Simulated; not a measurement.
# What HF and r²SCAN cost for CAlOSi

CAlOSi (SMILES [C+]#[Si][O][Al]) has 4 atoms, and is taken here with a charge of +1 and with spin multiplicity 3, which need not be its ground state. A run at the r²SCAN-D4/def2-SVP level (64 basis functions) took 5.1 s, on 1 thread of an AMD EPYC 7R43 (Zen 3). Every run below took under ten seconds.

Neighbour distances: Si–O 1.58 Å, Al–O 1.72 Å, Si–C 1.74 Å. Single points, computed with an electronic-structure code. Settings: unrestricted. Each one ran with 1 thread of an AMD EPYC 7R43 (Zen 3).
- r²SCAN-D4 (def2-SVP, 64 functions; no search from other starts): 5.1 s; energy −644.43577 hartree
- HF (STO-3G, 28 functions): 1.1 s; energy −635.52329 hartree

No ratio is drawn from the two times, since the runs differ in settings.

The r²SCAN-D4/def2-SVP run was launched with `dft run input.yaml --threads 1 --pin off --max-ram 2610MiB --events-out events.jsonl --progress --plain --runs-dir runs`.

Times are wall-clock times, each measured once on a host shared with other jobs, which makes it rough. The times of the program are those of a development build of December 2026. Unless noted, its times include a search for a lower state from other starts. The results hold for the settings shown, and need not be converged.
